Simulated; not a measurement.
What r²SCAN and CCSD(T) cost for C3H6SeSi

C3H6SeSi (SMILES CC#C[SiH2][SeH]) has 11 atoms, and is taken here as neutral and with spin multiplicity 1. A run at the CCSD(T)/def2-SVP level (122 basis functions) needed 30 s, on 2 threads of an Intel Xeon at 2.7 GHz. Every run below took under a minute.

Neighbour distances include: Si–Se 2.29 Å, Si–C 1.82 Å, C–C 1.22 to 1.45 Å, Se–H 1.47 Å. Single points, run with an electronic-structure code. Hardware for each run: 2 threads of an Intel Xeon at 2.7 GHz.

Method   Basis                       Energy (hartree)  Correlation energy (hartree)  Wall time  Notes
MP2      def2-TZVPP (267 functions)  −2806.78396       −0.86998                      18 s       17 frozen orbitals
CCSD(T)  def2-SVP (122 functions)    −2806.17962       −0.79661                      30 s       17 frozen orbitals

No ratio is drawn from the two times, since the runs differ in settings.

Another geometry was used too. Neighbour distances include: Si–Se 2.31 Å, Si–C 1.84 Å, C–C 1.21 to 1.44 Å, Se–H 1.43 Å. Single point, run with an electronic-structure code. Settings: def2-SVP (122 functions); no search from other starts. r²SCAN-D4 took 2.3 s on 2 threads of an Intel Xeon at 2.7 GHz. Result: energy −2808.37010 hartree.

The CCSD(T)/def2-SVP run was launched with:
    dft run input.yaml --threads 2 --pin off --max-ram 4350MiB --events-out events.jsonl --progress --plain --runs-dir runs

Each time is the wall time of a single run on a shared host, where other jobs can slow it. The program was a development build of December 2026, and later builds may differ in speed. Unless noted, its times include a search for a lower state from other starts. The results hold for the settings shown, and need not be converged.
